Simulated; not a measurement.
# The cost of calculations on C5H9BF2

C5H9BF2 (SMILES CC=CC(C)B(F)F) has 17 atoms, and is taken here as neutral and with spin multiplicity 1. A run at the CCSD(T)/def2-SVP level (157 basis functions) finished in 56 s, on 4 threads of an Arm Neoverse V2. Every run below took under a minute.

Neighbour distances: B–F 1.33 Å, C–C 1.35 to 1.53 Å, B–C 1.57 Å, C–H 1.10 Å. Single points, computed with an electronic-structure code. Each run used 4 threads of an Arm Neoverse V2.

| Method | Basis | Energy (hartree) | Correlation energy (hartree) | Wall time | Notes |
| --- | --- | --- | --- | --- | --- |
| MP2 | def2-TZVPP (374 functions) | −419.86599 | −1.43544 | 11 s | 8 frozen orbitals |
| CCSD(T) | def2-SVP (157 functions) | −419.18653 | −1.24392 | 56 s | 8 frozen orbitals |

No ratio is drawn from the two times, since the runs differ in settings.

Another geometry was used too. Neighbour distances: B–F 1.32 Å, C–C 1.33 to 1.53 Å, B–C 1.59 Å, C–H 1.08 to 1.09 Å. Single point, computed with an electronic-structure code. Settings: def2-SVP (157 functions); no search from other starts. r²SCAN-D4 took 2.3 s on 4 threads of an Arm Neoverse V2. Result: energy −420.05902 hartree.

The CCSD(T)/def2-SVP run was launched with `dft run input.yaml --threads 4 --pin off --max-ram 7830MiB --events-out events.jsonl --progress --plain --runs-dir runs`.

Times are wall-clock times, each measured once on a host shared with other jobs, which makes it rough. The times of the program are those of a development build of December 2026. Unless noted, its times include a search for a lower state from other starts. The results hold for the settings shown, and need not be converged.
